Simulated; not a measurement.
# What r²SCAN and CCSD(T) cost for C4H2Br2Se

C4H2Br2Se (SMILES Brc1ccc(Br)[se]1) has 9 atoms, and is taken here as neutral and with spin multiplicity 1. A run at the CCSD(T)/def2-SVP level (162 basis functions) needed 4.1 min, on 2 threads of an Intel Xeon at 2.5 GHz (Skylake/Cascade Lake). Every run below took under five minutes.

Neighbour distances: C–Br 1.88 Å, C–Se 1.88 Å, C–C 1.37 to 1.43 Å, C–H 1.09 Å. Single points, run with an electronic-structure code. Each one ran with 2 threads of an Intel Xeon at 2.5 GHz (Skylake/Cascade Lake).
- MP2 (def2-TZVPP, 296 functions; 31 frozen orbitals): 71 s; energy −7698.77853 hartree, correlation energy −1.45909 hartree
- CCSD(T) (def2-SVP, 162 functions; 31 frozen orbitals): 4.1 min; energy −7697.49507 hartree, correlation energy −1.27716 hartree

No ratio is drawn from the two times, since the runs differ in settings.

Another geometry was used too. Neighbour distances: C–Br 1.88 Å, C–Se 1.87 to 1.88 Å, C–C 1.36 to 1.42 Å, C–H 1.08 Å. Single point, computed with an electronic-structure code. Settings: def2-SVP (162 functions); no search from other starts. r²SCAN-D4 took 7.8 s on 2 threads of an Intel Xeon at 2.5 GHz (Skylake/Cascade Lake). Result: energy −7702.33199 hartree, HOMO–LUMO gap 3.91 eV.

The CCSD(T)/def2-SVP run was launched with `dft run input.yaml --threads 2 --pin off --max-ram 5220MiB --events-out events.jsonl --progress --plain --runs-dir runs`.

Each time is the wall time of a single run on a host shared with other jobs, which makes it rough. The times of the program are those of a development build of December 2026. Unless noted, its times include a search for a lower state from other starts. The results hold for the settings shown, and need not be converged.
